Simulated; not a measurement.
# Ba4S3: results and run times by method

Ba4S3 has 7 atoms, and is taken here with a charge of +1 and with spin multiplicity 2. A run at the RPA@PBE/def2-TZVP level (271 basis functions) took 25 s, on 4 threads of an Arm Neoverse V2, building on an earlier run. Every run below took under a minute.

Neighbour distances: Ba–Ba 4.19 to 5.36 Å, Ba–S 2.72 to 3.07 Å. Single points, computed with an electronic-structure code. Settings: def2-TZVP (271 functions); unrestricted; no search from other starts; core potential; started from an earlier run. Hardware for each run: 4 threads of an Arm Neoverse V2.
- BLYP-D4: 16 s; energy −1296.71762 hartree
- revPBE-D4: 14 s; energy −1296.77946 hartree
- r²SCAN-D4: 35 s; energy −1296.77722 hartree
- PBE0-D4: 30 s; energy −1296.39507 hartree
- MP2 (15 frozen orbitals): 13 s; energy −1294.52449 hartree, correlation energy −1.17169 hartree
- RPA@PBE (15 frozen orbitals): 25 s; energy −1295.17451 hartree, correlation energy −1.90015 hartree

No ratio to BLYP-D4 is drawn for the higher levels, because of a start from an earlier run.

The RPA@PBE run was launched with `dft run in.yaml --threads 4 --pin off --events-out ev --progress --plain --max-ram 4787MiB`.

Times are wall-clock times, each measured once on a shared host, where other jobs can slow it. The times of the program are those of a development build of December 2026. The results hold for the settings shown, and need not be converged.
